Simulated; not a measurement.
# The cost of calculations on Ba2SrN2

The system is a crystal of composition Ba2SrN2. A relaxation of cell and atoms at the r²SCAN level (5 atoms, 12×12×4 k mesh) finished in 2.9 min, on 1 thread of an Intel Xeon Platinum 8259CL (Cascade Lake). Every run below took under five minutes.

Starting cell: 5 atoms, space group P-3m1, edges of 3.931, 3.931 and 10.561 Å, angles of 90°, 90° and 120°, 28.26 Å³ per atom. Relaxations of cell and atoms, run with an electronic-structure code. Settings: a 12×12×4 k mesh; no spin polarisation.
- PBE (plane waves to 420 eV with PAW; also fields on a grid): 85 s on 1 thread of an Arm Neoverse V2; relaxed volume 27.92 Å³/atom, no gap
- r²SCAN (plane waves to 500 eV with PAW): 2.9 min on 1 thread of an Intel Xeon Platinum 8259CL (Cascade Lake); relaxed volume 27.17 Å³/atom, no gap

No cost ratio is given, since the runs differ in hardware and settings.

The r²SCAN run was launched with `dft run input.yaml --threads 1 --pin off --max-ram 3072MiB --backend cpu --events-out ev --progress --plain --runs-dir out`.

Times are wall-clock times, each measured once on a shared host, where other jobs can slow it. The program was a development build of December 2026, and later builds may differ in speed. Results belong to these settings; their convergence is not shown here.
